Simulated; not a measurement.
# What BHLYP and PBE0 cost for LiSiH2Te

LiSiH2Te (SMILES [Li][Te][SiH2]) has 5 atoms, and is taken here as neutral and with spin multiplicity 2. A geometry optimisation at the PBE0-D4/def2-TZVP level (113 basis functions) needed 29 s, on 2 threads of an Intel Xeon 6975P-C (Granite Rapids). Every run below took under five minutes.

Neighbour distances at the start: Si–Te 2.45 Å, Li–Te 2.55 Å, Si–H 1.48 Å. Geometry optimisations, computed with an electronic-structure code. Settings: unrestricted; core potential.
- BHLYP-D4 (def2-SVPD, 87 functions): 71 s on 2 threads of an Arm Neoverse V2; energy −566.11082 hartree, dipole 5.56 D
- PBE0-D4 (def2-TZVP, 113 functions): 29 s on 2 threads of an Intel Xeon 6975P-C (Granite Rapids); energy −566.15036 hartree, dipole 5.40 D

No cost ratio is given, since the runs differ in hardware and settings.

The PBE0-D4/def2-TZVP run was launched with `dft run in.yaml --threads 2 --pin off --events-out ev --progress --plain --max-ram 4352MiB`.

Each time is the wall time of a single run on a host shared with other jobs, which makes it rough. The times of the program are those of a development build of December 2026. Unless noted, its times include a search for a lower state from other starts. The results hold for the settings shown, and need not be converged.
